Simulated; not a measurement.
# What r²SCAN and CCSD(T) cost for BP2H6F

BP2H6F (SMILES F[BH-](P)[PH3+]) has 10 atoms, and is taken here as neutral and with spin multiplicity 1. A run at the CCSD(T)/def2-SVP level (94 basis functions) needed 19 s, on 1 thread of an AMD EPYC (Zen 3). Every run below took under a minute.

Neighbour distances: B–P 2.02 to 2.14 Å, B–F 1.38 Å, P–H 1.43 to 1.44 Å, B–H 1.23 Å. Single points, run with an electronic-structure code. Each one ran with 1 thread of an AMD EPYC (Zen 3).

| Method | Basis | Energy (hartree) | Correlation energy (hartree) | HOMO–LUMO gap (eV) | Dipole (D) | Wall time | Notes |
| --- | --- | --- | --- | --- | --- | --- | --- |
| PBE0 | def2-TZVPD (217 functions) | −810.71080 | – | 6.10 | 4.52 | 30 s | also forces |
| MP2 | def2-TZVPP (230 functions) | −809.88082 | −0.69251 | – | – | 20 s | 12 frozen orbitals |
| CCSD(T) | def2-SVP (94 functions) | −809.40748 | −0.61104 | – | – | 19 s | 12 frozen orbitals |

No ratio to PBE0/def2-TZVPD is drawn for MP2/def2-TZVPP or CCSD(T)/def2-SVP, since the runs differ in settings.

Another geometry was used too. Neighbour distances: B–P 1.99 to 2.06 Å, B–F 1.37 Å, P–H 1.38 to 1.39 Å, B–H 1.18 Å. Single point, run with an electronic-structure code. Settings: def2-SVP (94 functions); no search from other starts. r²SCAN-D4 took 5.4 s on 1 thread of an AMD EPYC (Zen 3). Result: energy −810.59853 hartree.

The CCSD(T)/def2-SVP run was launched with `dft run input.yaml --threads 1 --pin off --max-ram 2610MiB --events-out events.jsonl --progress --plain --runs-dir runs`.

Times are wall-clock times, each measured once on a shared host, where other jobs can slow it. The program was a development build of December 2026, and later builds may differ in speed. Unless noted, its times include a search for a lower state from other starts. Results belong to these settings; their convergence is not shown here.
